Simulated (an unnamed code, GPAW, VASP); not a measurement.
# The cost of calculations on Se

The system is a crystal of composition Se. A run at the G₀W₀@PBE level (3 atoms, 6×6×4 k mesh) finished in 75 s in the unnamed code, on one NVIDIA H100 GPU and 2 threads of an AMD EPYC 7R13 (Zen 3).

Cell: 3 atoms, space group P3_121, edges of 4.366, 4.366 and 4.954 Å, angles of 90°, 90° and 120°, 27.26 Å³ per atom. Single points, computed with the unnamed code. Settings: no spin polarisation.

| Method | Basis | k mesh | Gap (eV) | Pressure (GPa) | Largest force (eV/Å) | Wall time | Hardware | Notes |
| --- | --- | --- | --- | --- | --- | --- | --- | --- |
| PBE | PAW, 420 eV | 4×4×3 | 1.59 | 2.8 | 0.381 | 1.8 s | 2 threads, Arm Neoverse V1 | also forces, stress and fields on a grid |
| r²SCAN | PAW, 500 eV | 7×7×6 | 1.46 | 1.3 | 0.053 | 35 s | 2 threads, Intel Xeon at 2.5 GHz (Skylake/Cascade Lake) | also forces, stress, bands on a path and fields on a grid |
| HF | PAW, 420 eV | 4×4×3 | 8.36 | 3.4 | 0.969 | 10 min | 2 threads, Intel Xeon at 2.5 GHz (Skylake/Cascade Lake) | also forces, stress and bands on a path |
| B3LYP | PAW, 420 eV | 4×4×3 | 2.83 | 3.9 | 0.116 | 6.5 min | 2 threads, Intel Xeon at 2.5 GHz (Skylake/Cascade Lake) | also forces, stress and bands on a path |
| HSE06 | PAW, 420 eV | 4×4×3 | 2.41 | 0.7 | 0.171 | 6.9 min | 2 threads, Intel Xeon at 2.5 GHz (Skylake/Cascade Lake) | also forces, stress, bands on a path and fields on a grid |
| PBE0 | PAW, 420 eV | 4×4×3 | 3.10 | 0.6 | 0.201 | 7.6 min | 2 threads, Intel Xeon at 2.5 GHz (Skylake/Cascade Lake) | also forces, stress and bands on a path |
| G₀W₀@PBE | PAW, 420 eV | 6×6×4 | 1.72 | – | – | 75 s | 1 × NVIDIA H100 + 2 threads, AMD EPYC 7R13 (Zen 3) | 605 empty bands; screening to 220 eV; contour deformation |

At the same numerical settings on the same kind of machine, PBE0 took about 0.74 times as long as HF. A ratio under one can come from fewer iterations or a quieter host. No ratio to HF is drawn for HSE06 or G₀W₀@PBE, since the runs differ in hardware or settings. The gap is 1.24 eV wider with B3LYP than with PBE. The 1.72 eV of G₀W₀@PBE is a quasiparticle gap; its starting point has 1.02 eV.

The starting cell is the same as above. Relaxations of cell and atoms, run with the unnamed code. Settings: no spin polarisation.

| Method | Basis | k mesh | Relaxed volume (Å³/atom) | Gap (eV) | Wall time | Hardware |
| --- | --- | --- | --- | --- | --- | --- |
| PBE-D4 | PAW, 420 eV | 7×7×6 | 24.40 | 0.93 | 44 s | 2 threads, Intel Xeon at 2.5 GHz (Skylake/Cascade Lake) |
| r²SCAN | PAW (an earlier set), 500 eV | 7×7×6 | 29.22 | 1.49 | 39 s | 2 threads, AMD EPYC 7R13 (Zen 3) |
| r²SCAN0 | PAW, 500 eV | 4×4×3 | 31.10 | 3.69 | 3.1 min | 2 threads, Arm Neoverse V2 |

No ratio to PBE-D4 is drawn for r²SCAN or r²SCAN0, since the runs differ in hardware and settings.

The cell is the same as at the start above. Single points, run with VASP 6.6.1. Settings: no spin polarisation.

| Method | Basis | k mesh | Gap (eV) | Pressure (GPa) | Largest force (eV/Å) | Hardware | Notes |
| --- | --- | --- | --- | --- | --- | --- | --- |
| PBE | PAW (Se), 520 eV | 8×8×6 | 1.16 | 2.9 | 0.434 | 1 MPI rank, Intel Xeon 6975P-C (Granite Rapids) | also forces, stress and bands on a path |
| r²SCAN | PAW (Se), 520 eV | 8×8×6 | 1.39 | 1.3 | 0.056 | 1 MPI rank, Intel Xeon 6975P-C (Granite Rapids) | also forces, stress and bands on a path |
| HF | PAW (Se), 520 eV | 4×4×3 | 8.51 | 1.9 | 1.181 | 1 MPI rank, Intel Xeon Platinum 8488C (Sapphire Rapids) | also forces and stress |
| B3LYP | PAW (Se), 400 eV | 4×4×3 | 2.85 | 3.8 | 0.136 | 1 MPI rank, AMD EPYC (Zen 5) | also forces and stress |
| G₀W₀@PBE | PAW (Se_GW), 500 eV | 4×4×2 | 1.79 | – | – | 4 MPI ranks, AMD EPYC 9R45 (Zen 5) | 350 bands; screening to 150 eV; PRECFOCK = Fast |
| evGW₀@PBE | PAW (Se_GW), 500 eV | 4×4×2 | 1.91 | – | – | 4 MPI ranks, Intel Xeon 6975P-C (Granite Rapids) | 350 bands; screening to 150 eV; 4 iterations; PRECFOCK = Fast |

The gap is 0.23 eV wider with r²SCAN than with PBE. The 1.79 eV of G₀W₀@PBE is a quasiparticle gap; its starting point has 1.20 eV.

The cell is the same as above. Single points, run with GPAW 26.7.0. Settings: no spin polarisation.

| Method | Basis | k mesh | Gap (eV) | Largest force (eV/Å) | Hardware | Notes |
| --- | --- | --- | --- | --- | --- | --- |
| PBE | PAW, 450 eV | 6×6×5 | 1.31 | 0.418 | 1 thread, Arm Neoverse V1 | also forces and stress |
| r²SCAN | PAW, 450 eV | 6×6×5 | 1.57 | 0.052 | 1 thread, Intel Xeon at 2.3 GHz | also forces and stress |
| HF | PAW, 450 eV | 3×3×3 | 8.32 | – | 1 thread, AMD EPYC 9R45 (Zen 5) |  |
| G₀W₀@AM05 | PAW, 400 eV | 3×3×3 | 2.22 | – | 1 thread, Arm Neoverse V1 | screening to 100 eV, extrapolated; plasmon pole |

No ratio to PBE is drawn for r²SCAN or G₀W₀@AM05, since the runs differ in hardware or settings. The gap is 0.26 eV wider with r²SCAN than with PBE. The 2.22 eV of G₀W₀@AM05 is a quasiparticle gap; its starting point has 1.48 eV.

The G₀W₀@AM05 run was launched with `OMP_NUM_THREADS=1 python run.py`.

Each time is the wall time of a single run on a shared host, where other jobs can slow it. Other jobs may have used the GPU too. The times of the unnamed code are those of a development build of December 2026. Gaps are read on the k mesh, which can miss the band edges. Results belong to these settings; their convergence is not shown here.
